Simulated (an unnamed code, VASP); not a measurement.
# How long does HSE06 take for SnSe2?

The system is a crystal of composition SnSe2. A run at the HSE06 level (3 atoms, 6×6×6 k mesh) needed 2.0 h in VASP, with 4 MPI ranks on an Intel Xeon Platinum 8488C (Sapphire Rapids).

Cell: 3 atoms, space group R3m, edges of 6.412 Å, angles of 34.4°, 24.99 Å³ per atom. Single points with forces and stress, run with VASP 6.6.1. Settings: plane waves to 520 eV with PAW (Se, Sn_d); a 6×6×6 k mesh; no spin polarisation.

| Method | Gap (eV) | Pressure (GPa) | Largest force (eV/Å) | Wall time | Hardware |
| --- | --- | --- | --- | --- | --- |
| PBE | none | 2.8 | 0.325 | 73 s | 1 MPI rank, AMD EPYC 7R13 (Zen 3) |
| r²SCAN | none | 1.1 | 0.051 | 5.5 min | 1 MPI rank, AMD EPYC 7R13 (Zen 3) |
| HSE06 | none | −0.3 | 0.252 | 2.0 h | 4 MPI ranks, Intel Xeon Platinum 8488C (Sapphire Rapids) |

At the same numerical settings on the same kind of machine, r²SCAN took about 4.5 times as long as PBE. No ratio to PBE is drawn for HSE06, since the runs differ in hardware and settings. The times of r²SCAN and HSE06 include a first step with PBE, which took 52 s and 21 s.

Starting cell: 3 atoms, space group R3m, edges of 6.076 Å, angles of 37°, 24.24 Å³ per atom. Relaxation of cell and atoms, computed with the unnamed code. Further output: fields on a grid. Settings: plane waves to 500 eV with PAW; an 8×8×8 k mesh; no spin polarisation; r²SCAN+rVV10. Result: relaxed volume 24.99 Å³/atom, no gap.

Each step of the HSE06 run was launched with `mpirun -np 4 vasp_std > vasp.out`.

Times are wall-clock times, each measured once on a shared host, where other jobs can slow it. Results belong to these settings; their convergence is not shown here.
